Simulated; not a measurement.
# Timings for C2H8AlClSi: PBE-QIDH and B3LYP5

C2H8AlClSi has 13 atoms, and is taken here with a charge of −1 and with spin multiplicity 2. A run at the B3LYP5/cc-pVTZ-DK level (274 basis functions) took 11 s, on 4 threads of an Arm Neoverse V2. Every run below took under a minute.

Neighbour distances include: Si–Cl 2.07 Å, Si–C 1.87 Å, Al–C 1.96 Å, C–C 1.54 Å. Single point, run with an electronic-structure code. Settings: cc-pVTZ-DK (274 functions); unrestricted. B3LYP5 took 11 s on 4 threads of an Arm Neoverse V2. Result: energy −1075.56687 hartree.

Another geometry was used too. Neighbour distances include: Si–Cl 2.17 Å, Si–C 1.96 Å, Al–C 2.06 Å, C–C 1.61 Å. The geometry need not be a minimum. Single point with forces, run with an electronic-structure code. Settings: STO-3G (45 functions); unrestricted. PBE-QIDH (17 frozen orbitals) took 4.2 s on 4 threads of an Arm Neoverse V2. Result: energy −1059.83252 hartree.

The B3LYP5/cc-pVTZ-DK run was launched with `dft run in.yaml --threads 4 --pin off --events-out ev --progress --plain --max-ram 10444MiB`.

Each time is the wall time of a single run on a host shared with other jobs, which makes it rough. The program was a development build of December 2026, and later builds may differ in speed. Unless noted, its times include a search for a lower state from other starts. The results hold for the settings shown, and need not be converged.
